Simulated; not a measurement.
# CH5F2GeN at 8 levels of theory: results, times and hardware

CH5F2GeN (SMILES N[C](F)(F)[GeH3]) has 10 atoms, and is taken here as neutral and with spin multiplicity 1. A run at the CCSD(T)/def2-TZVPP level (242 basis functions) took 4.0 min, on 4 threads of an Arm Neoverse V2. Every run below took under five minutes.

Neighbour distances include: Ge–C 2.01 Å, C–F 1.36 Å, C–N 1.42 Å, Ge–H 1.53 to 1.54 Å. Single points, run with an electronic-structure code. Hardware for each run: 4 threads of an Arm Neoverse V2.

| Method | Basis | Energy (hartree) | Correlation energy (hartree) | HOMO–LUMO gap (eV) | Dipole (D) | Wall time | Notes |
| --- | --- | --- | --- | --- | --- | --- | --- |
| PBE-D4 | def2-TZVPP (242 functions) | −2372.05553 | – | 5.81 | 2.66 | 2.3 s | also forces |
| r²SCAN-D4 | def2-TZVPP (242 functions) | −2372.53017 | – | 6.55 | 2.77 | 4.6 s | also forces |
| B3LYP-D4 | def2-TZVPP (242 functions) | −2372.73165 | – | 7.45 | 2.88 | 4.3 s | also forces |
| PBE0-D4 | def2-TZVPP (242 functions) | −2372.11439 | – | 7.96 | – | 2.9 s |  |
| ωB97X-V | def2-TZVPP (242 functions) | −2372.38722 | – | 12.24 | – | 7.0 s |  |
| B2PLYP | def2-TZVPP (242 functions) | −2372.11550 | – | – | – | 5.5 s | 13 frozen orbitals |
| MP2 | def2-QZVPP (467 functions) | −2371.11557 | −1.47718 | – | – | 23 s | 13 frozen orbitals |
| CCSD(T) | def2-TZVPP (242 functions) | −2370.78489 | −1.20175 | – | – | 4.0 min | 13 frozen orbitals |

On like hardware and at like settings, r²SCAN-D4/def2-TZVPP took about 2.0 times as long as PBE-D4/def2-TZVPP, and B3LYP-D4/def2-TZVPP about 1.8 times. No ratio to PBE-D4/def2-TZVPP is drawn for the other higher levels, since the runs differ in settings.

The CCSD(T)/def2-TZVPP run was launched with `dft run in.yaml --threads 4 --pin off --events-out ev --progress --plain --max-ram 10444MiB`.

Times are wall-clock times, each measured once on a host shared with other jobs, which makes it rough. The program was a development build of December 2026, and later builds may differ in speed. Unless noted, its times include a search for a lower state from other starts. The results hold for the settings shown, and need not be converged.
